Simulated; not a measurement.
# What PBE and CCSD(T) cost for C4H10Cd

C4H10Cd has 15 atoms, and is taken here as neutral and with spin multiplicity 1. A run at the CCSD(T)/def2-SVP level (137 basis functions) took 41 s, on 4 threads of an Arm Neoverse V1, building on an earlier run.

Neighbour distances: Cd–C 2.13 to 2.14 Å, C–C 1.53 to 1.54 Å, C–H 1.11 Å. Single points, computed with an electronic-structure code. Settings: no search from other starts. Each run used 4 threads of an Arm Neoverse V1.

| Method | Basis | Energy (hartree) | Correlation energy (hartree) | HOMO–LUMO gap (eV) | Dipole (D) | Wall time | Notes |
| --- | --- | --- | --- | --- | --- | --- | --- |
| LDA | def2-TZVP (224 functions) | −324.42928 | – | 4.65 | – | 1.3 s | core potential; started from an earlier run |
| PBE-D4 | def2-TZVP (224 functions) | −326.02755 | – | 4.67 | 0.05 | 2.7 s | core potential; started from an earlier run; also forces |
| r²SCAN-D4 | def2-TZVP (224 functions) | −326.20077 | – | 5.17 | – | 4.6 s | core potential; started from an earlier run |
| HF | STO-3G (57 functions) | −5567.06685 | – | 15.78 | – | 0.35 s |  |
| B3LYP-D4 | def2-TZVP (224 functions) | −326.32980 | – | 5.92 | – | 3.0 s | core potential; started from an earlier run |
| PBE0-D4 | def2-TZVP (224 functions) | −326.04506 | – | 6.40 | – | 3.1 s | core potential; started from an earlier run |
| ωB97X-V | def2-TZVP (224 functions) | −326.17014 | – | 10.27 | – | 9.5 s | core potential; started from an earlier run |
| MP2 | def2-TZVP (224 functions) | −325.39192 | −1.21770 | – | – | 3.1 s | 4 frozen orbitals; core potential; started from an earlier run |
| CCSD(T) | def2-SVP (137 functions) | −325.01816 | −1.04796 | – | – | 41 s | 4 frozen orbitals; core potential; started from an earlier run |

No ratio to PBE-D4/def2-TZVP is drawn for the higher levels, since the runs differ in settings.

The CCSD(T)/def2-SVP run was launched with `dft run in.yaml --threads 4 --pin off --events-out ev --progress --plain --max-ram 4787MiB`.

Each time is the wall time of a single run on a host shared with other jobs, which makes it rough. The times of the program are those of a development build of December 2026. The results hold for the settings shown, and need not be converged.
